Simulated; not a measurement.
# What r²SCAN and r²SCAN50 cost for CH6GeO4

CH6GeO4 (SMILES C[O][Ge]([OH])([OH])[OH]) has 12 atoms, and is taken here as neutral and with spin multiplicity 3, which need not be its ground state. A run at the r²SCAN50-D4/def2-TZVPD level (305 basis functions) took 21 s, on 4 threads of an AMD EPYC 9R45 (Zen 5). Every run below took under a minute.

Neighbour distances: Ge–O 1.75 to 1.76 Å, C–O 1.41 Å, O–H 0.96 Å, C–H 1.09 to 1.10 Å. Single point with forces, run with an electronic-structure code. Settings: def2-TZVPD (305 functions); unrestricted. r²SCAN50-D4 took 21 s on 4 threads of an AMD EPYC 9R45 (Zen 5). Result: energy −2419.31886 hartree, dipole 4.29 D.

Another geometry was used too. Neighbour distances: Ge–O 1.72 to 1.74 Å, C–O 1.42 Å, O–H 0.96 Å, C–H 1.09 Å. Single point, computed with an electronic-structure code. Settings: def2-SVP (132 functions); unrestricted; no search from other starts. r²SCAN-D4 took 7.8 s on 2 threads of an Arm Neoverse V2. Result: energy −2418.75465 hartree.

The r²SCAN50-D4/def2-TZVPD run was launched with `dft run in.yaml --threads 4 --pin off --events-out ev --progress --plain --max-ram 11315MiB`.

Times are wall-clock times, each measured once on a host shared with other jobs, which makes it rough. The program was a development build of December 2026, and later builds may differ in speed. Unless noted, its times include a search for a lower state from other starts. Results belong to these settings; their convergence is not shown here.
